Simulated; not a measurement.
# How long does PBE0 take for C4H6O4S?

C4H6O4S (SMILES O=C(O)C1CCS1(=O)=O) has 15 atoms, and is taken here as neutral and with spin multiplicity 3, which need not be its ground state. A run at the PBE0/def2-SVPD level (247 basis functions) needed 9.9 s, on 4 threads of an AMD EPYC 9R45 (Zen 5). Every run below took under a minute.

Neighbour distances include: S–O 1.48 Å, C–S 1.85 to 1.90 Å, C–O 1.22 to 1.35 Å, C–C 1.51 to 1.55 Å. Single point, computed with an electronic-structure code. Settings: def2-SVPD (247 functions); unrestricted. PBE0 took 9.9 s on 4 threads of an AMD EPYC 9R45 (Zen 5). Result: energy −853.83027 hartree.

Another geometry was used too. Neighbour distances include: S–O 1.43 Å, C–S 1.83 to 1.86 Å, C–O 1.20 to 1.33 Å, C–C 1.49 to 1.53 Å. Single point, run with an electronic-structure code. Settings: def2-SVP (160 functions); unrestricted; no search from other starts. r²SCAN-D4 took 2.2 s on 4 threads of an AMD EPYC 9R45 (Zen 5). Result: energy −854.15235 hartree.

The PBE0/def2-SVPD run was launched with `dft run input.yaml --threads 4 --pin off --max-ram 7830MiB --events-out events.jsonl --progress --plain --runs-dir runs`.

Times are wall-clock times, each measured once on a host shared with other jobs, which makes it rough. The program was a development build of December 2026, and later builds may differ in speed. Unless noted, its times include a search for a lower state from other starts. Results belong to these settings; their convergence is not shown here.
